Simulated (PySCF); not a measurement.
# How long does B3LYP take for C4H7ClO?

C4H7ClO (SMILES CC(C)C(=O)Cl) has 13 atoms, and is taken here as neutral and with spin multiplicity 1. An NMR calculation at the B3LYP/pcSseg-1 level (144 basis functions) took 15 s in PySCF, on 1 thread of an Arm Neoverse V1. Every run below took under a minute.

Neighbour distances: C–Cl 1.80 Å, C–O 1.18 Å, C–C 1.51 to 1.53 Å, C–H 1.10 Å. NMR calculations, computed with PySCF 2.14.0 (with in-house routines). Settings: pcSseg-1 (144 functions); density fitting. Hardware for each run: 1 thread of an Arm Neoverse V1.
- BP86: 19 s; mean C shielding 109.2 ppm, mean H shielding 29.83 ppm, HOMO–LUMO gap 4.89 eV
- PBE: 20 s; mean C shielding 109.8 ppm, mean H shielding 29.77 ppm, HOMO–LUMO gap 4.86 eV
- B3LYP: 15 s; mean C shielding 108.6 ppm, mean H shielding 29.97 ppm, HOMO–LUMO gap 6.97 eV
- PBE0: 14 s; mean C shielding 115.3 ppm, mean H shielding 29.87 ppm, HOMO–LUMO gap 7.49 eV
- mPW1PW91: 16 s; mean C shielding 114.3 ppm, mean H shielding 29.92 ppm, HOMO–LUMO gap 7.50 eV

No ratio to PBE is drawn for B3LYP, PBE0 or mPW1PW91, because of possibly different loads on the hosts.

Times are wall-clock times, each measured once on a shared host, where other jobs can slow it. The results hold for the settings shown, and need not be converged.
